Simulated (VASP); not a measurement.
# The cost of calculations on KLaV2

The system is a crystal of composition KLaV2. A run at the r²SCAN level (4 atoms, 5×5×5 k mesh) took 5.1 min in VASP, with 1 MPI rank on an Intel Xeon.

Cell: 4 atoms, space group R-3m, edges of 4.222, 4.222 and 7.756 Å, angles of 74.2°, 90° and 60°, 28.42 Å³ per atom. Single points with forces and stress, computed with VASP 6.6.1. Settings: a 5×5×5 k mesh; no spin polarisation. Each one ran with 1 MPI rank on an Intel Xeon.

| Method | Basis | Gap (eV) | Pressure (GPa) | Largest force (eV/Å) | Wall time | Notes |
| --- | --- | --- | --- | --- | --- | --- |
| revPBE | PAW (K_sv, La, V_sv), 500 eV | none | 0.8 | 0.868 | 82 s |  |
| r²SCAN | PAW (K_sv, La, V_sv), 550 eV | none | −0.9 | 0.949 | 5.1 min | also fields on a grid |

No cost ratio is given, since the runs differ in settings. The forces show that the atoms are well away from equilibrium. The time of r²SCAN includes a first step with PBE, which took 74 s.

Each step of the r²SCAN run was launched with `mpirun -np 1 vasp_std > vasp.out`.

Each time is the wall time of a single run on a host shared with other jobs, which makes it rough. Results belong to these settings; their convergence is not shown here.
